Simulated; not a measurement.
# What r²SCAN and B3LYP cost for BNH5O2Cl

BNH5O2Cl has 10 atoms, and is taken here as neutral and with spin multiplicity 1. A geometry optimisation at the B3LYP/def2-SVP level (99 basis functions) needed 62 s, on 2 threads of an Arm Neoverse V2. Every run below took under five minutes.

Neighbour distances at the start: B–Cl 1.85 Å, B–O 1.35 Å, O–H 0.96 Å, N–H 1.02 to 1.04 Å. No bond of normal length joins BH2O2Cl and NH3, which come within 2.57 Å. Geometry optimisation, run with an electronic-structure code. Settings: def2-SVP (99 functions). B3LYP took 62 s on 2 threads of an Arm Neoverse V2. Result: energy −693.12245 hartree, dipole 4.27 D.

Neighbour distances at the start: B–Cl 1.83 Å, B–O 1.35 to 1.36 Å, O–H 0.96 Å, N–H 1.02 to 1.04 Å. No bond of normal length joins BH2O2Cl and NH3, which come within 2.57 Å. Geometry optimisation, computed with an electronic-structure code. Settings: def2-SVP (99 functions). r²SCAN-D4 took 13 s on 4 threads of an Arm Neoverse V1. Result: energy −692.93887 hartree, dipole 4.45 D.

The B3LYP run was launched with `dft run input.yaml --threads 2 --pin off --max-ram 3072MiB --backend cpu --events-out ev --progress --plain --runs-dir out`.

Each time is the wall time of a single run on a host shared with other jobs, which makes it rough. The times of the program are those of a development build of December 2026. Unless noted, its times include a search for a lower state from other starts. The results hold for the settings shown, and need not be converged.
